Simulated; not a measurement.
# Timings for GeAs4: PBE and r²SCAN

The system is a crystal of composition GeAs4. A run at the r²SCAN level (10 atoms, 12×12×2 k mesh) took 64 s, on 1 thread of an Intel Xeon Platinum 8488C (Sapphire Rapids).

Cell: 10 atoms, space group P-3m1, edges of 3.832, 3.832 and 18.316 Å, angles of 90°, 90° and 120°, 23.29 Å³ per atom. Single points with forces and stress, run with an electronic-structure code. Settings: no spin polarisation. Each run used 1 thread of an Intel Xeon Platinum 8488C (Sapphire Rapids).
- PBE (plane waves to 420 eV with PAW; 6×6×2 mesh): 15 s; no gap, pressure −0.1 GPa, largest force 0.078 eV/Å
- r²SCAN (plane waves to 500 eV with PAW; 12×12×2 mesh): 64 s; no gap, pressure −2.0 GPa, largest force 0.375 eV/Å

No cost ratio is given, since the runs differ in settings.

The r²SCAN run was launched with `dft run input.yaml --threads 1 --pin off --max-ram 2560MiB --backend cpu --events-out ev --progress --plain --runs-dir out`.

Each time is the wall time of a single run on a shared host, where other jobs can slow it. The program was a development build of December 2026, and later builds may differ in speed. The results hold for the settings shown, and need not be converged.
